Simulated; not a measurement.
# CH6S2Si2: results and run times by method

CH6S2Si2 (SMILES [SiH3][SiH]1SCS1) has 11 atoms, and is taken here as neutral and with spin multiplicity 1. A run at the CCSD(T)/def2-TZVPP level (283 basis functions) needed 2.7 min, on 4 threads of an Arm Neoverse V2. Every run below took under five minutes.

Neighbour distances include: Si–S 2.14 Å, Si–Si 2.34 Å, C–S 1.83 Å, Si–H 1.49 Å. Single points, computed with an electronic-structure code. Each run used 4 threads of an Arm Neoverse V2.

| Method | Basis | Energy (hartree) | Correlation energy (hartree) | HOMO–LUMO gap (eV) | Dipole (D) | Wall time | Notes |
| --- | --- | --- | --- | --- | --- | --- | --- |
| PBE-D4 | def2-TZVPP (283 functions) | −1416.49126 | – | 3.72 | 0.33 | 2.9 s | also forces |
| r²SCAN-D4 | def2-TZVPP (283 functions) | −1417.04767 | – | 4.15 | 0.29 | 5.5 s | also forces |
| B3LYP-D4 | def2-TZVPP (283 functions) | −1417.27303 | – | 5.35 | 0.21 | 6.0 s | also forces |
| PBE0-D4 | def2-TZVPP (283 functions) | −1416.62007 | – | 5.72 | – | 4.0 s |  |
| ωB97X-V | def2-TZVPP (283 functions) | −1416.95575 | – | 10.06 | – | 9.5 s |  |
| B2PLYP | def2-TZVPP (283 functions) | −1416.63794 | – | – | – | 6.5 s | 21 frozen orbitals |
| MP2 | def2-QZVPP (517 functions) | −1415.24092 | −0.81908 | – | – | 23 s | 21 frozen orbitals |
| CCSD(T) | def2-TZVPP (283 functions) | −1415.24569 | −0.86558 | – | – | 2.7 min | 21 frozen orbitals |

On like hardware and at like settings, r²SCAN-D4/def2-TZVPP took about 1.9 times as long as PBE-D4/def2-TZVPP, and B3LYP-D4/def2-TZVPP about 2.1 times. No ratio to PBE-D4/def2-TZVPP is drawn for the other higher levels, since the runs differ in settings.

The CCSD(T)/def2-TZVPP run was launched with `dft run in.yaml --threads 4 --pin off --events-out ev --progress --plain --max-ram 10444MiB`.

Times are wall-clock times, each measured once on a shared host, where other jobs can slow it. The times of the program are those of a development build of December 2026. Unless noted, its times include a search for a lower state from other starts. Results belong to these settings; their convergence is not shown here.
